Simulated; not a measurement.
What PBE and CCSD(T) cost for C2HOS

C2HOS has 5 atoms, and is taken here with a charge of +1 and with spin multiplicity 1. A run at the CCSD(T)/def2-TZVPP level (149 basis functions) needed 19 s, on 2 threads of an Arm Neoverse V1. Every run below took under a minute.

Neighbour distances: C–S 1.61 Å, C–O 1.12 Å, C–C 1.42 Å, C–H 1.09 Å. Single points, computed with an electronic-structure code. Settings: def2-TZVPP (149 functions). Each one ran with 2 threads of an Arm Neoverse V1.

Method     Energy (hartree)  Correlation energy (hartree)  HOMO–LUMO gap (eV)  Wall time  Notes
PBE-D4     −549.59947        –                             –                   1.7 s
r²SCAN-D4  −549.82271        –                             –                   3.3 s
B3LYP-D4   −549.95262        –                             –                   1.8 s
PBE0-D4    −549.61930        –                             3.27                1.6 s
ωB97M-V    −549.86783        –                             –                   5.5 s
CCSD(T)    −549.16705        −0.72892                      –                   19 s       8 frozen orbitals

With matching settings and hardware, r²SCAN-D4 took about 1.9 times as long as PBE-D4, ωB97M-V about 3.2 times and CCSD(T) about 11 times.

The CCSD(T) run was launched with:
    dft run in.yaml --threads 2 --pin off --events-out ev --progress --plain --max-ram 4352MiB

Each time is the wall time of a single run on a shared host, where other jobs can slow it. The times of the program are those of a development build of December 2026. Unless noted, its times include a search for a lower state from other starts. The results hold for the settings shown, and need not be converged.
